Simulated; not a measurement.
# Timings for CH6GeN2Si: r²SCAN and PBE0

CH6GeN2Si (SMILES N#C[SiH](N)[GeH3]) has 11 atoms, and is taken here as neutral and with spin multiplicity 3, which need not be its ground state. A run at the PBE0/def2-SVPD level (170 basis functions) finished in 17 s, on 2 threads of an Intel Xeon Platinum 8488C (Sapphire Rapids). Every run below took under a minute.

Neighbour distances include: Ge–Si 2.40 Å, Si–N 1.73 Å, Si–C 1.88 Å, C–N 1.16 Å. Single point, run with an electronic-structure code. Settings: def2-SVPD (170 functions); unrestricted. PBE0 took 17 s on 2 threads of an Intel Xeon Platinum 8488C (Sapphire Rapids). Result: energy −2516.51180 hartree.

Another geometry was used too. Neighbour distances include: Ge–Si 2.33 Å, Si–N 1.72 Å, Si–C 1.88 Å, C–N 1.15 Å. Single point, run with an electronic-structure code. Settings: def2-SVP (122 functions); unrestricted; no search from other starts. r²SCAN-D4 took 4.2 s on 2 threads of an Intel Xeon Platinum 8488C (Sapphire Rapids). Result: energy −2516.93877 hartree.

The PBE0/def2-SVPD run was launched with `dft run input.yaml --threads 2 --pin off --max-ram 5220MiB --events-out events.jsonl --progress --plain --runs-dir runs`.

Times are wall-clock times, each measured once on a shared host, where other jobs can slow it. The times of the program are those of a development build of December 2026. Unless noted, its times include a search for a lower state from other starts. The results hold for the settings shown, and need not be converged.
